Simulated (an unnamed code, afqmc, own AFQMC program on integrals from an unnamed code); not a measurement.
# The cost of calculations on C2H5F3GeO

C2H5F3GeO has 12 atoms, and is taken here as neutral and with spin multiplicity 1. A run at the CCSD(T)/def2-TZVPP level (304 basis functions) took 12 s in the unnamed code, on one NVIDIA H100 GPU and 1 thread of an AMD EPYC 7R13 (Zen 3).

Neighbour distances include: Ge–O 1.79 Å, C–F 1.33 to 1.34 Å, C–O 1.39 Å, C–C 1.51 Å. Single points, computed with the unnamed code. Hardware for each run: one NVIDIA H100 GPU and 1 thread of an AMD EPYC 7R13 (Zen 3).

| Method | Basis | Energy (hartree) | Correlation energy (hartree) | Wall time | Notes |
| --- | --- | --- | --- | --- | --- |
| PBE | def2-TZVP (264 functions) | −2530.40434 | – | 13 s | unrestricted |
| r²SCAN | def2-TZVP (264 functions) | −2530.97528 | – | 13 s | unrestricted |
| HF | def2-SVP (141 functions) | −2526.58943 | – | 6.0 s | unrestricted |
| B3LYP | def2-TZVP (264 functions) | −2531.23332 | – | 19 s | unrestricted |
| PBE0 | def2-TZVP (264 functions) | −2530.46731 | – | 14 s | unrestricted |
| ωB97M-V | def2-TZVP (264 functions) | −2530.94215 | – | 21 s | unrestricted |
| B2PLYP | def2-TZVP (264 functions) | −2530.49262 | – | 16 s | 20 frozen orbitals; unrestricted |
| MP2 | def2-QZVPP (581 functions) | −2529.01918 | −1.54596 | 12 s | 20 frozen orbitals |
| CCSD(T) | def2-TZVPP (304 functions) | −2528.91628 | −1.50544 | 12 s | 20 frozen orbitals |

No ratio to PBE/def2-TZVP is drawn for the higher levels, because of different settings or searches for a lower state.

The geometry is the same as above. Single point, computed with afqmc (an in-house AFQMC program). Settings: def2-SVP (141 functions); 44 correlated electrons; integrals made beforehand. AFQMC/CISD (phaseless, with the CISD trial state; statistical error 0.82 millihartree) result: energy −2527.76058 hartree.

Neighbour distances include: Ge–O 1.79 Å, C–F 1.33 to 1.34 Å, C–O 1.39 Å, C–C 1.51 Å. Single points, computed with the unnamed code. Settings: def2-TZVPP (304 functions). Hardware for each run: 4 threads of an Intel Xeon Platinum 8488C (Sapphire Rapids).

| Method | Energy (hartree) | Correlation energy (hartree) | HOMO–LUMO gap (eV) | Wall time | Notes |
| --- | --- | --- | --- | --- | --- |
| LDA | −2524.87456 | – | 5.57 | 1.6 s |  |
| RPA@PBE | −2529.70841 | −2.40499 | – | 8.5 s | 15 frozen orbitals |

On like hardware and at like settings, RPA@PBE took about 5.3 times as long as LDA.

The CCSD(T)/def2-TZVPP run was launched with `dft run in.yaml --threads 1 --pin off --events-out ev --progress --plain --max-ram 24576MiB --backend cuda --devices 0, --max-vram 18GiB`.

Times are wall-clock times, each measured once on a shared host, where other jobs can slow it. Other jobs may have used the GPU too. The times of the unnamed code are those of a development build of December 2026. Unless noted, its times include a search for a lower state from other starts. The results hold for the settings shown, and need not be converged.
